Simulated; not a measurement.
# BSiH3OClF at 2 levels of theory: results, times and hardware

BSiH3OClF (SMILES O[SiH2]B(F)Cl) has 8 atoms, and is taken here as neutral and with spin multiplicity 3, which need not be its ground state. A run at the revPBE0-D3(BJ)-ATM/def2-TZVPP level (219 basis functions) finished in 9.5 s, on 2 threads of an Arm Neoverse V1.

Neighbour distances include: Si–O 1.65 Å, B–Cl 1.76 Å, B–Si 2.03 Å, B–F 1.31 Å. Single points, run with an electronic-structure code. Settings: unrestricted. Hardware for each run: 2 threads of an Arm Neoverse V1.
- BLYP (cc-pVTZ, 200 functions; scalar-relativistic; also forces): 11 s; energy −953.37840 hartree, dipole 1.68 D
- revPBE0-D3(BJ)-ATM (def2-TZVPP, 219 functions): 9.5 s; energy −951.28727 hartree

No cost ratio is given, since the runs differ in settings.

The revPBE0-D3(BJ)-ATM/def2-TZVPP run was launched with `dft run in.yaml --threads 2 --pin off --events-out ev --progress --plain --max-ram 4352MiB`.

Times are wall-clock times, each measured once on a host shared with other jobs, which makes it rough. The program was a development build of December 2026, and later builds may differ in speed. Unless noted, its times include a search for a lower state from other starts. The results hold for the settings shown, and need not be converged.
